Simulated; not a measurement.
# LaMnFeGe2 at 3 levels of theory: results, times and hardware

The system is a crystal of composition LaMnFeGe2. A relaxation of cell and atoms at the r²SCAN level (5 atoms, 10×10×10 k mesh) took 5.6 min, on 8 threads of an Arm Neoverse V1. Every run below took under ten minutes.

Starting cell: 5 atoms, space group I-4m2, edges of 6.110 Å, angles of 140.5°, 140.5° and 57°, 18.26 Å³ per atom. Relaxations of cell and atoms, run with an electronic-structure code. Further output: populations. Settings: a 10×10×10 k mesh; spin-polarised.
- PBE (plane waves to 420 eV with PAW): 34 s on 8 threads of an AMD EPYC 9R45 (Zen 5); relaxed volume 18.00 Å³/atom, no gap, net moment 2.62 μB
- PBEsol (plane waves to 420 eV with PAW; also fields on a grid): 48 s on 8 threads of an AMD EPYC 9R45 (Zen 5); relaxed volume 17.16 Å³/atom, no gap, net moment 2.67 μB
- r²SCAN (plane waves to 500 eV with PAW): 5.6 min on 8 threads of an Arm Neoverse V1; relaxed volume 18.87 Å³/atom, no gap, net moment 1.68 μB

No ratio to PBE is drawn for r²SCAN, since the runs differ in hardware and settings.

The r²SCAN run was launched with `dft run input.yaml --threads 8 --pin off --max-ram 14336MiB --backend cpu --events-out ev --progress --plain --runs-dir out`.

Times are wall-clock times, each measured once on a host shared with other jobs, which makes it rough. The times of the program are those of a development build of December 2026. Some runs may not have reached the lowest state. Results belong to these settings; their convergence is not shown here.
